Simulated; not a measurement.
# Timings for Si24AsO46: PBE, HSE06 and more

The system is a supercell of composition Si24AsO46. A run at the HSE06 level (71 atoms, 1×1×1 k mesh) finished in 29 s, on one NVIDIA H100 GPU and 4 threads of an AMD EPYC 7R13 (Zen 3).

Cell: 71 atoms, edges of 9.902, 9.902 and 10.886 Å, angles of 90°, 90° and 120°, 13.02 Å³ per atom. Single points with forces, populations and analysis of states, run with an electronic-structure code. Settings: spin-polarised. Hardware for each run: one NVIDIA H100 GPU and 4 threads of an AMD EPYC 7R13 (Zen 3).

| Method | Basis | k mesh | Gap (eV) | Largest force (eV/Å) | Net moment (μB) | Wall time | Notes |
| --- | --- | --- | --- | --- | --- | --- | --- |
| PBE | PAW, 420 eV | 1×1×1 shifted | 1.15 | 0.117 | 1.00 | 5.5 s | symmetry off |
| r²SCAN | PAW, 500 eV | 1×1×1 shifted | 1.76 | 0.300 | 1.00 | 10 s | symmetry off |
| HSE06 | PAW, 420 eV | 1×1×1 | 2.48 | 0.439 | 1.00 | 29 s |  |

No ratio to PBE is drawn for r²SCAN or HSE06, since the runs differ in settings.

The HSE06 run was launched with `dft run in.yaml --threads 4 --pin off --max-ram 42750MiB --runs-dir r --events-out ev --progress --plain --backend cuda --devices 0, --max-vram 37GiB`.

Each time is the wall time of a single run on a host shared with other jobs, which makes it rough. Other jobs may have used the GPU too. The times of the program are those of a development build of December 2026. With spin, its times can include a search for a lower state. Gaps lie between the cell's highest filled and lowest empty level on the k mesh. The 1×1×1 mesh is coarse, and a denser one would cost more. The results hold for the settings shown, and need not be converged.
